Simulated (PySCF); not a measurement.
# Timings for C9H5ClOS: B97-2 and PBE0

C9H5ClOS (SMILES O=Cc1csc2cc(Cl)ccc12) has 17 atoms, and is taken here as neutral and with spin multiplicity 1. A run at the PBE0/def2-SVP level (201 basis functions) needed 21 s in PySCF, on 1 thread of an Arm Neoverse V1.

Neighbour distances include: C–Cl 1.73 Å, C–S 1.71 to 1.75 Å, C–O 1.21 Å, C–C 1.37 to 1.46 Å. NMR calculation, computed with PySCF 2.14.0 (with in-house routines). Settings: pcSseg-1 (243 functions); density fitting; continuum solvent, dichloromethane. B97-2 took 60 s on 1 thread of an Arm Neoverse V1. Result: mean C shielding 45.0 ppm, mean H shielding 22.92 ppm, HOMO–LUMO gap 4.54 eV.

The geometry is the same as above. Single point, computed with PySCF 2.14.0 (with in-house routines). Settings: def2-SVP (201 functions); density fitting; continuum solvent, dichloromethane. PBE0 took 21 s on 1 thread of an Arm Neoverse V1. Result: energy −1278.24429 hartree, HOMO–LUMO gap 4.83 eV, dipole 1.86 D.

Each time is the wall time of a single run on a host shared with other jobs, which makes it rough. Results belong to these settings; their convergence is not shown here.
